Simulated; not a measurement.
# What PBE and CCSD(T) cost for Ba2S2

Ba2S2 has 4 atoms, and is taken here with a charge of −1 and with spin multiplicity 2. A run at the CCSD(T)/def2-SVPD level (120 basis functions) finished in 78 s, on 2 threads of an Intel Xeon Platinum 8259CL (Cascade Lake), building on an earlier run. Every run below took under five minutes.

Neighbour distances: Ba–Ba 4.05 Å, Ba–S 2.85 Å. Single points, computed with an electronic-structure code. Settings: unrestricted; no search from other starts; core potential; started from an earlier run. Hardware for each run: 2 threads of an Intel Xeon Platinum 8259CL (Cascade Lake).

| Method | Basis | Energy (hartree) | Correlation energy (hartree) | Wall time | Notes |
| --- | --- | --- | --- | --- | --- |
| PBE-D4 | def2-TZVPD (172 functions) | −847.32019 | – | 8.5 s | also forces |
| r²SCAN-D4 | def2-TZVPD (172 functions) | −847.58605 | – | 15 s |  |
| HF | def2-TZVPD (172 functions) | −845.52184 | – | 7.0 s |  |
| LC-ωPBE | def2-TZVPD (172 functions) | −847.40934 | – | 22 s |  |
| PBE0-D4 | def2-TZVPD (172 functions) | −847.33637 | – | 10 s |  |
| ωB97M-V | def2-TZVPD (172 functions) | −847.41346 | – | 58 s |  |
| B2PLYP | def2-TZVPD (172 functions) | −847.17633 | – | 21 s | 10 frozen orbitals |
| MP2 | def2-TZVPD (172 functions) | −846.21703 | −0.69517 | 7.5 s | 10 frozen orbitals |
| RPA@PBE | def2-TZVPD (172 functions) | −846.62070 | −1.15307 | 14 s | 10 frozen orbitals |
| CCSD(T) | def2-SVPD (120 functions) | −845.81249 | −0.59496 | 78 s | 10 frozen orbitals |

No ratio to PBE-D4/def2-TZVPD is drawn for the higher levels, since the runs differ in settings. The highest filled level lies above zero in at least one run, where the extra charge is then held only by the finite basis. The T1 diagnostic reaches 0.080, so coupled cluster is less dependable here than usual.

The CCSD(T)/def2-SVPD run was launched with `dft run in.yaml --threads 2 --pin off --events-out ev --progress --plain --max-ram 4352MiB`.

Each time is the wall time of a single run on a shared host, where other jobs can slow it. The program was a development build of December 2026, and later builds may differ in speed. The results hold for the settings shown, and need not be converged.
